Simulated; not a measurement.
What PBE and HSE06 cost for Ge54F

The system is a supercell of composition Ge54F. A run at the HSE06 level (55 atoms, 1×1×1 shifted k mesh) needed 85 s, on one NVIDIA H100 GPU and 2 threads of an AMD EPYC 7R13 (Zen 3). Every run below took under five minutes.

Cell: 55 atoms, edges of 12.032 Å, angles of 60°, 22.40 Å³ per atom. Single points with forces, run with an electronic-structure code. Settings: spin-polarised; total moment held. Each one ran with one NVIDIA H100 GPU and 2 threads of an AMD EPYC 7R13 (Zen 3).

Method  Basis                         k mesh         Gap (eV)  Largest force (eV/Å)  Net moment (μB)  Wall time
PBE     PAW (an earlier set), 420 eV  2×2×2 shifted  none      0.232                 1.00             17 s
r²SCAN  PAW (an earlier set), 500 eV  1×1×1 shifted  0.09      0.065                 1.00             6.5 s
HSE06   PAW (an earlier set), 420 eV  1×1×1 shifted  0.27      0.114                 1.00             85 s

No ratio to PBE is drawn for r²SCAN or HSE06, since the runs differ in settings. At one k point in this cell, the results of HSE06 may be off.

Times are wall-clock times, each measured once on a shared host, where other jobs can slow it. Other jobs may have used the GPU too. The times of the program are those of a development build of December 2026. With spin, its times can include a search for a lower state. Gaps lie between the cell's highest filled and lowest empty level on the k mesh. Results belong to these settings; their convergence is not shown here.
